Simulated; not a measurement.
# How long does RPA@PBE take for Cr2B2?

Cr2B2 has 4 atoms, and is taken here as neutral and with spin multiplicity 3, which need not be its ground state. A run at the RPA@PBE/def2-TZVP level (152 basis functions) took 5.5 s, on 4 threads of an Arm Neoverse V1, building on an earlier run.

Neighbour distances: Cr–B 1.93 to 2.22 Å, B–B 1.65 Å. Single points, computed with an electronic-structure code. Settings: unrestricted; no search from other starts. Hardware for each run: 4 threads of an Arm Neoverse V1.

| Method | Basis | Energy (hartree) | Correlation energy (hartree) | Wall time | Notes |
| --- | --- | --- | --- | --- | --- |
| BLYP-D4 | def2-TZVP (152 functions) | −2138.58177 | – | 3.4 s | started from an earlier run |
| PBE-D4 | def2-TZVP (152 functions) | −2137.98386 | – | 3.2 s | started from an earlier run |
| r²SCAN-D4 | def2-TZVP (152 functions) | −2138.42512 | – | 8.5 s | started from an earlier run |
| HF | STO-3G (46 functions) | −2113.09633 | – | 1.4 s |  |
| B3LYP-D4 | def2-TZVP (152 functions) | −2138.52984 | – | 5.0 s | started from an earlier run |
| PBE0-D4 | def2-TZVP (152 functions) | −2137.99195 | – | 5.5 s | started from an earlier run |
| ωB97M-V | def2-TZVP (152 functions) | −2138.30179 | – | 23 s | started from an earlier run |
| RPA@PBE | def2-TZVP (152 functions) | −2137.20471 | −1.62116 | 5.5 s | 12 frozen orbitals; started from an earlier run |

No ratio to PBE-D4/def2-TZVP is drawn for the higher levels, because of a start from an earlier run. ⟨S²⟩ of the unrestricted determinant reaches 5.77, against 2.00 for a pure spin state.

The RPA@PBE/def2-TZVP run was launched with `dft run in.yaml --threads 4 --pin off --events-out ev --progress --plain --max-ram 3916MiB`.

Times are wall-clock times, each measured once on a host shared with other jobs, which makes it rough. The times of the program are those of a development build of December 2026. The results hold for the settings shown, and need not be converged.
